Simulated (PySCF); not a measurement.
# C7H13B: results and run times by method

C7H13B (SMILES BC(=C)C(=C)CCC) has 21 atoms, and is taken here as neutral and with spin multiplicity 1. A TDDFT calculation at the B3LYP/def2-SVPD level (264 basis functions) needed 25 s in PySCF, on 1 thread of an AMD EPYC 9R45 (Zen 5). Every run below took under a minute.

Neighbour distances: C–C 1.34 to 1.53 Å, B–C 1.55 Å, C–H 1.09 to 1.11 Å, B–H 1.21 Å. TDDFT calculation with polarisability, computed with PySCF 2.14.0 (with in-house routines). Settings: def2-SVPD (264 functions); density fitting; continuum solvent, acetonitrile. B3LYP (6 singlets) took 25 s on 1 thread of an AMD EPYC 9R45 (Zen 5). Result: lowest singlet excitation 3.95 eV, HOMO–LUMO gap 4.52 eV.

The geometry is the same as above. NMR calculation, run with PySCF 2.14.0 (with in-house routines). Settings: pcSseg-1 (201 functions); density fitting; continuum solvent, cyclohexane. PBE0 took 17 s on 1 thread of an AMD EPYC 9R45 (Zen 5). Result: mean C shielding 87.1 ppm, mean H shielding 27.44 ppm, HOMO–LUMO gap 4.93 eV.

Times are wall-clock times, each measured once on a host shared with other jobs, which makes it rough. Results belong to these settings; their convergence is not shown here.
